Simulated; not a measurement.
# Timings for SnSiH6O2: PBE, CCSD(T) and more

SnSiH6O2 (SMILES O[SiH2][SnH2][OH]) has 10 atoms, and is taken here as neutral and with spin multiplicity 1. A run at the CCSD(T)/def2-TZVPP level (238 basis functions) finished in 2.2 min, on 4 threads of an Arm Neoverse V2. Every run below took under five minutes.

Neighbour distances include: Sn–Si 2.58 Å, Sn–O 1.98 Å, Si–O 1.65 Å, Sn–H 1.71 to 1.72 Å. Single points, run with an electronic-structure code. Settings: core potential. Each run used 4 threads of an Arm Neoverse V2.

| Method | Basis | Energy (hartree) | Correlation energy (hartree) | HOMO–LUMO gap (eV) | Dipole (D) | Wall time | Notes |
| --- | --- | --- | --- | --- | --- | --- | --- |
| PBE-D4 | def2-TZVPP (238 functions) | −657.65856 | – | 4.42 | 2.61 | 1.8 s | also forces |
| r²SCAN-D4 | def2-TZVPP (238 functions) | −657.95464 | – | 5.02 | 2.71 | 3.5 s | also forces |
| B3LYP-D4 | def2-TZVPP (238 functions) | −658.08594 | – | 6.06 | 2.76 | 3.5 s | also forces |
| PBE0-D4 | def2-TZVPP (238 functions) | −657.69798 | – | 6.48 | – | 2.1 s |  |
| ωB97X-V | def2-TZVPP (238 functions) | −657.85830 | – | 10.60 | – | 6.5 s |  |
| B2PLYP | def2-TZVPP (238 functions) | −657.54329 | – | – | – | 4.0 s | 11 frozen orbitals |
| MP2 | def2-QZVPP (446 functions) | −656.85507 | −1.20563 | – | – | 14 s | 11 frozen orbitals |
| CCSD(T) | def2-TZVPP (238 functions) | −656.62918 | −0.99890 | – | – | 2.2 min | 11 frozen orbitals |

At the same numerical settings on the same kind of machine, r²SCAN-D4/def2-TZVPP took about 1.9 times as long as PBE-D4/def2-TZVPP, and B3LYP-D4/def2-TZVPP about 1.9 times. No ratio to PBE-D4/def2-TZVPP is drawn for the other higher levels, since the runs differ in settings.

The CCSD(T)/def2-TZVPP run was launched with `dft run in.yaml --threads 4 --pin off --events-out ev --progress --plain --max-ram 10444MiB`.

Times are wall-clock times, each measured once on a host shared with other jobs, which makes it rough. The program was a development build of December 2026, and later builds may differ in speed. Unless noted, its times include a search for a lower state from other starts. Results belong to these settings; their convergence is not shown here.
